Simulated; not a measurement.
How long does CCSD(T) take for C3FO?

C3FO (SMILES O=[C-]C#CF) has 5 atoms, and is taken here with a charge of −1 and with spin multiplicity 3, which need not be its ground state. A run at the CCSD(T)/def2-SVPD level (106 basis functions) needed 41 s, on 2 threads of an Arm Neoverse V1. Every run below took under a minute.

Neighbour distances: C–F 1.42 Å, C–O 1.24 Å, C–C 1.31 to 1.33 Å. Single points, computed with an electronic-structure code. Settings: unrestricted. Each one ran with 2 threads of an Arm Neoverse V1.

Method   Basis                        Energy (hartree)  Correlation energy (hartree)  Wall time  Notes
MP2      def2-TZVPPD (191 functions)  −288.78532        −0.89040                      4.8 s      5 frozen orbitals
CCSD(T)  def2-SVPD (106 functions)    −288.35398        −0.78917                      41 s       5 frozen orbitals

No ratio is drawn from the two times, since the runs differ in settings. ⟨S²⟩ of the unrestricted determinant reaches 2.26, against 2.00 for a pure spin state.

The CCSD(T)/def2-SVPD run was launched with:
    dft run input.yaml --threads 2 --pin off --max-ram 4350MiB --events-out events.jsonl --progress --plain --runs-dir runs

Times are wall-clock times, each measured once on a host shared with other jobs, which makes it rough. The program was a development build of December 2026, and later builds may differ in speed. Unless noted, its times include a search for a lower state from other starts. The results hold for the settings shown, and need not be converged.
